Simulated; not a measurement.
# GaNH3Cl3 at 2 levels of theory: results, times and hardware

GaNH3Cl3 has 8 atoms, and is taken here as neutral and with spin multiplicity 1. A geometry optimisation at the PBE0/def2-SVP level (115 basis functions) finished in 43 s, on 2 threads of an Arm Neoverse V1. Every run below took under a minute.

Neighbour distances at the start: Ga–Cl 2.12 to 2.21 Å, N–H 1.02 Å. No bond of normal length joins GaCl3 and NH3, which come within 2.64 Å. Geometry optimisation, run with an electronic-structure code. Settings: def2-SVP (115 functions). PBE0 took 43 s on 2 threads of an Arm Neoverse V1. Result: energy −3360.74058 hartree, dipole 6.38 D.

Neighbour distances at the start: Ga–Cl 2.15 to 2.22 Å, N–H 1.03 to 1.04 Å. No bond of normal length joins GaCl3 and NH3, which come within 2.58 Å. Geometry optimisation, computed with an electronic-structure code. Settings: def2-SVP (115 functions). PBE took 14 s on 4 threads of an Arm Neoverse V2. Result: energy −3360.57267 hartree, dipole 6.22 D.

The PBE0 run was launched with `dft run input.yaml --threads 2 --pin off --max-ram 3072MiB --backend cpu --events-out ev --progress --plain --runs-dir out`.

Each time is the wall time of a single run on a shared host, where other jobs can slow it. The times of the program are those of a development build of December 2026. Unless noted, its times include a search for a lower state from other starts. Results belong to these settings; their convergence is not shown here.
